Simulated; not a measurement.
# Timings for La2Br6: PBE, PBE0 and more

La2Br6 has 8 atoms, and is taken here with a charge of −1 and with spin multiplicity 2. A run at the PBE0-D4/def2-SVP level (256 basis functions) took 48 s, on 4 threads of an Arm Neoverse V2. Every run below took under five minutes.

Neighbour distances: La–La 3.97 Å, La–Br 2.76 to 3.31 Å. Single points, computed with an electronic-structure code. Settings: def2-SVP (256 functions); unrestricted; no search from other starts; core potential. Each run used 4 threads of an Arm Neoverse V2.

| Method | Energy (hartree) | Wall time | Notes |
| --- | --- | --- | --- |
| PBE-D4 | −15504.62348 | 22 s | started from an earlier run |
| r²SCAN-D4 | −15506.90087 | 59 s | started from an earlier run |
| PBE0-D4 | −15505.12760 | 48 s |  |

No ratio to PBE-D4 is drawn for r²SCAN-D4 or PBE0-D4, because of different settings or a start from an earlier run.

The PBE0-D4 run was launched with `dft run in.yaml --threads 4 --pin off --events-out ev --progress --plain --max-ram 6963MiB`.

Each time is the wall time of a single run on a host shared with other jobs, which makes it rough. The program was a development build of December 2026, and later builds may differ in speed. Results belong to these settings; their convergence is not shown here.
